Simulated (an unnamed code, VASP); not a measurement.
# KPtI5: results and run times by method

The system is a crystal of composition KPtI5. A relaxation of cell and atoms at the r²SCAN+rVV10 level (7 atoms, 4×4×4 k mesh) took 94 min in VASP, with 1 MPI rank on an Intel Xeon.

Starting cell: 7 atoms, space group P4/mmm, edges of 5.443, 5.443 and 8.334 Å, angles of 90°, 35.28 Å³ per atom. Relaxation of cell and atoms, run with VASP 6.6.1. Settings: plane waves to 550 eV with PAW (I, K_sv, Pt); a 4×4×4 k mesh; no spin polarisation. r²SCAN+rVV10 took 94 min with 1 MPI rank on an Intel Xeon. Result: relaxed volume 36.21 Å³/atom, no gap.

The time of r²SCAN+rVV10 includes a first relaxation with PBE, which took 20 min.

Starting cell: 7 atoms, space group P1, edges of 4.876, 4.956 and 9.264 Å, angles of 90.7°, 88.5° and 88.8°, 31.96 Å³ per atom. Relaxation of cell and atoms, run with the unnamed code. Settings: plane waves to 420 eV with PAW; a 4×4×2 k mesh; no spin polarisation; PBEsol. Result: relaxed volume 33.71 Å³/atom, gap 0.11 eV.

Each step of the r²SCAN+rVV10 run was launched with `mpirun -np 1 vasp_std > vasp.out`.

Times are wall-clock times, each measured once on a shared host, where other jobs can slow it. Gaps are read on the k mesh, which can miss the band edges. The results hold for the settings shown, and need not be converged.
